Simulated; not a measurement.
# CH8BFN2: results and run times by method

CH8BFN2 has 13 atoms, and is taken here as neutral and with spin multiplicity 1. A geometry optimisation at the PBE0-D4/def2-SVP level (110 basis functions) needed 21 s, on 4 threads of an AMD EPYC 9B14 (Zen 4). Every run below took under a minute.

Neighbour distances at the start: B–F 1.34 Å, B–N 1.41 Å, N–H 1.01 Å, C–H 1.09 to 1.10 Å. No bond of normal length joins BN2H4F and CH4, which come within 2.12 Å. Geometry optimisation, run with an electronic-structure code. Settings: def2-SVP (110 functions). PBE0-D4 took 21 s on 4 threads of an AMD EPYC 9B14 (Zen 4). Result: energy −276.75683 hartree, dipole 2.40 D.

Neighbour distances at the start: B–F 1.36 Å, B–N 1.42 to 1.49 Å, N–H 1.02 Å, C–H 1.10 to 1.11 Å. No bond of normal length joins BN2H4F and CH4, which come within 2.27 Å. Geometry optimisation, run with an electronic-structure code. Settings: def2-SVP (110 functions). BLYP-D4 took 15 s on 4 threads of an Arm Neoverse V1. Result: energy −276.97259 hartree, dipole 2.37 D.

The PBE0-D4 run was launched with `dft run input.yaml --threads 4 --pin off --max-ram 5120MiB --backend cpu --events-out ev --progress --plain --runs-dir out`.

Each time is the wall time of a single run on a host shared with other jobs, which makes it rough. The program was a development build of December 2026, and later builds may differ in speed. Unless noted, its times include a search for a lower state from other starts. Results belong to these settings; their convergence is not shown here.
